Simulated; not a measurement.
# Timings for C2H5FS2Si: PBE, CCSD(T) and more

C2H5FS2Si (SMILES FC=C([SiH3])SS) has 11 atoms, and is taken here as neutral and with spin multiplicity 1. A run at the CCSD(T)/def2-TZVPP level (289 basis functions) finished in 77 s, on 4 threads of an Intel Xeon 6975P-C (Granite Rapids). Every run below took under five minutes.

Neighbour distances include: S–S 2.05 Å, C–S 1.77 Å, Si–C 1.87 Å, C–F 1.33 Å. Single points, run with an electronic-structure code. Each one ran with 4 threads of an Intel Xeon 6975P-C (Granite Rapids).

| Method | Basis | Energy (hartree) | Correlation energy (hartree) | HOMO–LUMO gap (eV) | Dipole (D) | Wall time | Notes |
| --- | --- | --- | --- | --- | --- | --- | --- |
| PBE-D4 | def2-TZVPP (289 functions) | −1264.34552 | – | 3.72 | 0.25 | 1.9 s | also forces |
| r²SCAN-D4 | def2-TZVPP (289 functions) | −1264.85553 | – | 4.12 | 0.28 | 3.1 s | also forces |
| B3LYP-D4 | def2-TZVPP (289 functions) | −1265.09850 | – | 5.43 | 0.27 | 4.1 s | also forces |
| PBE0-D4 | def2-TZVPP (289 functions) | −1264.44054 | – | 5.86 | – | 2.7 s |  |
| ωB97X-V | def2-TZVPP (289 functions) | −1264.79680 | – | 10.36 | – | 6.0 s |  |
| B2PLYP | def2-TZVPP (289 functions) | −1264.52032 | – | – | – | 4.8 s | 18 frozen orbitals |
| MP2 | def2-QZVPP (531 functions) | −1263.32140 | −1.12513 | – | – | 18 s | 18 frozen orbitals |
| CCSD(T) | def2-TZVPP (289 functions) | −1263.30354 | −1.14658 | – | – | 77 s | 18 frozen orbitals |

With matching settings and hardware, r²SCAN-D4/def2-TZVPP took about 1.7 times as long as PBE-D4/def2-TZVPP, and B3LYP-D4/def2-TZVPP about 2.2 times. No ratio to PBE-D4/def2-TZVPP is drawn for the other higher levels, since the runs differ in settings.

The CCSD(T)/def2-TZVPP run was launched with `dft run in.yaml --threads 4 --pin off --events-out ev --progress --plain --max-ram 10444MiB`.

Each time is the wall time of a single run on a host shared with other jobs, which makes it rough. The program was a development build of December 2026, and later builds may differ in speed. Unless noted, its times include a search for a lower state from other starts. Results belong to these settings; their convergence is not shown here.
